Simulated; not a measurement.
# How long does CCSD(T) take for CH2BF2?

CH2BF2 has 6 atoms, and is taken here with a charge of −1 and with spin multiplicity 1. A run at the CCSD(T)/def2-TZVPPD level (188 basis functions) finished in 63 s, on 2 threads of an Arm Neoverse V2.

Neighbour distances: B–F 1.33 Å, B–C 1.33 Å, F–H 1.02 Å, C–H 1.07 Å. No bond of normal length joins CHBF and HF, which come within 1.66 Å. Single points, computed with an electronic-structure code. Settings: def2-TZVPPD (188 functions). Each one ran with 2 threads of an Arm Neoverse V2.
- PBE-D4: 1.7 s; energy −263.70981 hartree
- r²SCAN-D4: 3.5 s; energy −263.85985 hartree
- B3LYP-D4: 2.5 s; energy −264.00188 hartree
- PBE0-D4: 2.0 s; energy −263.70882 hartree, HOMO–LUMO gap 4.18 eV
- ωB97M-V: 7.0 s; energy −263.90471 hartree
- CCSD(T) (4 frozen orbitals): 63 s; energy −263.53427 hartree, correlation energy −0.84491 hartree

On like hardware and at like settings, r²SCAN-D4 took about 2.0 times as long as PBE-D4, ωB97M-V about 4.1 times and CCSD(T) about 37 times.

The CCSD(T) run was launched with `dft run in.yaml --threads 2 --pin off --events-out ev --progress --plain --max-ram 4352MiB`.

Times are wall-clock times, each measured once on a shared host, where other jobs can slow it. The program was a development build of December 2026, and later builds may differ in speed. Unless noted, its times include a search for a lower state from other starts. Results belong to these settings; their convergence is not shown here.
